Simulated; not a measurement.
# How long does r²SCAN take for InAlSiNH4?

InAlSiNH4 has 8 atoms, and is taken here with a charge of +1 and with spin multiplicity 1. A run at the r²SCAN-D4/def2-SVP level (96 basis functions) finished in 1.9 s, on 1 thread of an Intel Xeon 6975P-C (Granite Rapids).

Neighbour distances include: In–Al 2.99 Å, Al–Si 2.63 Å, Si–N 1.64 Å, Al–N 2.05 Å. Single points, run with an electronic-structure code. Each run used 1 thread of an Intel Xeon 6975P-C (Granite Rapids).
- r²SCAN-D4 (def2-SVP, 96 functions; no search from other starts; core potential): 1.9 s; energy −778.74528 hartree, HOMO–LUMO gap 3.31 eV
- HF (STO-3G, 54 functions): 0.79 s; energy −6263.38219 hartree

No ratio is drawn from the two times, since the runs differ in settings.

The r²SCAN-D4/def2-SVP run was launched with `dft run input.yaml --threads 1 --pin off --max-ram 2610MiB --events-out events.jsonl --progress --plain --runs-dir runs`.

Times are wall-clock times, each measured once on a host shared with other jobs, which makes it rough. The times of the program are those of a development build of December 2026. Unless noted, its times include a search for a lower state from other starts. The results hold for the settings shown, and need not be converged.
